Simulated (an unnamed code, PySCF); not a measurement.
# Timings for C3H6Se: CAM-B3LYP and ωB97X

C3H6Se (SMILES C=C[Se]C) has 10 atoms, and is taken here as neutral and with spin multiplicity 1.

Neighbour distances at the start: C–Se 1.90 to 1.96 Å, C–C 1.35 Å, C–H 1.10 to 1.11 Å. Geometry optimisation, computed with the unnamed code. Settings: def2-SVP (104 functions). CAM-B3LYP-D4 took 66 s on 1 thread of an Arm Neoverse V2. Result: energy −2519.11975 hartree, dipole 1.29 D.

Another geometry was used too. Neighbour distances: C–Se 1.89 to 1.94 Å, C–C 1.34 Å, C–H 1.09 to 1.10 Å. Single point, computed with PySCF 2.14.0 (with in-house routines). Settings: def2-TZVP (177 functions); density fitting; ωB97X-D3(BJ). Result: energy −2519.48953 hartree, HOMO–LUMO gap 10.36 eV, dipole 1.48 D.

The CAM-B3LYP-D4/def2-SVP run was launched with `dft run input.yaml --threads 1 --pin off --max-ram 2560MiB --backend cpu --events-out ev --progress --plain --runs-dir out`.

Times are wall-clock times, each measured once on a shared host, where other jobs can slow it. The times of the unnamed code are those of a development build of December 2026. Unless noted, its times include a search for a lower state from other starts. Results belong to these settings; their convergence is not shown here.
